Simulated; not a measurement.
# Zn3S3 at 3 levels of theory: results, times and hardware

Zn3S3 has 6 atoms, and is taken here as neutral and with spin multiplicity 3, which need not be its ground state. A run at the PBE0-D4/def2-TZVP level (255 basis functions) needed 65 s, on 4 threads of an Intel Xeon Platinum 8259CL (Cascade Lake). Every run below took under five minutes.

Neighbour distances: Zn–Zn 2.84 Å, Zn–S 2.19 Å. Single points, computed with an electronic-structure code. Settings: def2-TZVP (255 functions); unrestricted; no search from other starts. Hardware for each run: 4 threads of an Intel Xeon Platinum 8259CL (Cascade Lake).
- PBE-D4 (started from an earlier run): 14 s; energy −6531.61719 hartree
- r²SCAN-D4 (started from an earlier run): 40 s; energy −6532.79477 hartree
- PBE0-D4: 65 s; energy −6531.74212 hartree

No ratio to PBE-D4 is drawn for r²SCAN-D4 or PBE0-D4, because of different settings or a start from an earlier run.

The PBE0-D4 run was launched with `dft run in.yaml --threads 4 --pin off --events-out ev --progress --plain --max-ram 8704MiB`.

Times are wall-clock times, each measured once on a shared host, where other jobs can slow it. The times of the program are those of a development build of December 2026. The results hold for the settings shown, and need not be converged.
